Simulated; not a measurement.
What HF and r²SCAN cost for BH5SO3

BH5SO3 (SMILES [BH3-]O[S+](O)O) has 10 atoms, and is taken here as neutral and with spin multiplicity 1. A run at the r²SCAN-D4/def2-SVP level (99 basis functions) needed 1.4 s, on 2 threads of an Arm Neoverse V2. Every run below took under ten seconds.

Neighbour distances: S–O 1.49 to 1.61 Å, B–O 1.61 Å, O–H 0.98 Å, B–H 1.18 to 1.20 Å. Single points, computed with an electronic-structure code. Hardware for each run: 2 threads of an Arm Neoverse V2.

Method     Basis                    Energy (hartree)  HOMO–LUMO gap (eV)  Wall time  Notes
r²SCAN-D4  def2-SVP (99 functions)  −651.17325        6.08                1.4 s      no search from other starts
HF         STO-3G (34 functions)    −641.80201        –                   0.14 s

No cost ratio is given, since the runs differ in settings.

The r²SCAN-D4/def2-SVP run was launched with:
    dft run input.yaml --threads 2 --pin off --max-ram 5220MiB --events-out events.jsonl --progress --plain --runs-dir runs

Each time is the wall time of a single run on a shared host, where other jobs can slow it. The program was a development build of December 2026, and later builds may differ in speed. Unless noted, its times include a search for a lower state from other starts. The results hold for the settings shown, and need not be converged.
